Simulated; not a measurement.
# Timings for C4H7BO2S: r²SCAN, CCSD(T) and more

C4H7BO2S (SMILES OB(O)C1C=CSC1) has 15 atoms, and is taken here as neutral and with spin multiplicity 1. A run at the CCSD(T)/def2-SVP level (151 basis functions) took 41 s, on 4 threads of an Arm Neoverse V1.

Neighbour distances include: C–S 1.77 to 1.84 Å, B–O 1.36 Å, C–C 1.34 to 1.53 Å, B–C 1.60 Å. Single points, run with an electronic-structure code. Each one ran with 4 threads of an Arm Neoverse V1.

| Method | Basis | Energy (hartree) | Correlation energy (hartree) | Wall time | Notes |
| --- | --- | --- | --- | --- | --- |
| MP2 | def2-TZVPP (357 functions) | −729.13555 | −1.40256 | 12 s | 12 frozen orbitals |
| CCSD(T) | def2-SVP (151 functions) | −728.43245 | −1.21994 | 41 s | 12 frozen orbitals |

No ratio is drawn from the two times, since the runs differ in settings.

Another geometry was used too. Neighbour distances include: C–S 1.75 to 1.83 Å, B–O 1.35 Å, C–C 1.32 to 1.53 Å, B–C 1.61 Å. Single point, run with an electronic-structure code. Settings: def2-SVP (151 functions); no search from other starts. r²SCAN-D4 took 2.1 s on 4 threads of an Arm Neoverse V1. Result: energy −729.64010 hartree.

The CCSD(T)/def2-SVP run was launched with `dft run input.yaml --threads 4 --pin off --max-ram 7830MiB --events-out events.jsonl --progress --plain --runs-dir runs`.

Times are wall-clock times, each measured once on a host shared with other jobs, which makes it rough. The program was a development build of December 2026, and later builds may differ in speed. Unless noted, its times include a search for a lower state from other starts. Results belong to these settings; their convergence is not shown here.
